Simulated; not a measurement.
# The cost of calculations on V4GeS8

The system is a crystal of composition V4GeS8. A run at the r²SCAN level (13 atoms, 7×7×7 k mesh) took 2.9 min, on 1 thread of an Intel Xeon Platinum 8488C (Sapphire Rapids).

Cell: 13 atoms, space group Imm2, edges of 6.846 Å, angles of 120.3°, 119° and 90.6°, 17.53 Å³ per atom. Single points with forces, stress and populations, run with an electronic-structure code.

| Method | Basis | k mesh | Gap (eV) | Pressure (GPa) | Largest force (eV/Å) | Net moment (μB) | Wall time | Hardware | Notes |
| --- | --- | --- | --- | --- | --- | --- | --- | --- | --- |
| PBE+U | PAW, 420 eV | 3×3×3 | none | 10.0 | 3.745 | 7.93 | 29 s | 8 threads, Intel Xeon Platinum 8488C (Sapphire Rapids) | U = 3.25 eV on V; spin-polarised |
| r²SCAN | PAW, 500 eV | 7×7×7 | none | −2.1 | 0.401 | – | 2.9 min | 1 thread, Intel Xeon Platinum 8488C (Sapphire Rapids) | no spin polarisation; also fields on a grid and field gradients |

No cost ratio is given, since the runs differ in hardware and settings.

The r²SCAN run was launched with `dft run input.yaml --threads 1 --pin off --max-ram 3072MiB --backend cpu --events-out ev --progress --plain --runs-dir out`.

Each time is the wall time of a single run on a host shared with other jobs, which makes it rough. The times of the program are those of a development build of December 2026. With spin, its times can include a search for a lower state. Results belong to these settings; their convergence is not shown here.
